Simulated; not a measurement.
# Timings for NbMnB3: PBE and r²SCAN

The system is a crystal of composition NbMnB3. A run at the r²SCAN level (5 atoms, 12×12×8 k mesh) needed 27 s, on 1 thread of an Intel Xeon at 2.7 GHz. Every run below took under five minutes.

Cell: 5 atoms, space group P-6m2, edges of 3.423, 3.423 and 4.590 Å, angles of 90°, 90° and 120°, 9.32 Å³ per atom. Single points with forces and stress, computed with an electronic-structure code. Settings: a 12×12×8 k mesh; no spin polarisation. Each run used 1 thread of an Intel Xeon at 2.7 GHz.

| Method | Basis | Gap (eV) | Pressure (GPa) | Largest force (eV/Å) | Wall time | Notes |
| --- | --- | --- | --- | --- | --- | --- |
| PBE | PAW, 420 eV | none | 0.0 | 0.001 | 1.8 min | also bands on a path, DOS, Bader charges and populations |
| r²SCAN | PAW, 500 eV | none | −3.2 | 0.023 | 27 s |  |

No cost ratio is given, since the runs differ in settings.

The r²SCAN run was launched with `dft run input.yaml --threads 1 --pin off --max-ram 2560MiB --backend cpu --events-out ev --progress --plain --runs-dir out`.

Each time is the wall time of a single run on a shared host, where other jobs can slow it. The program was a development build of December 2026, and later builds may differ in speed. The results hold for the settings shown, and need not be converged.
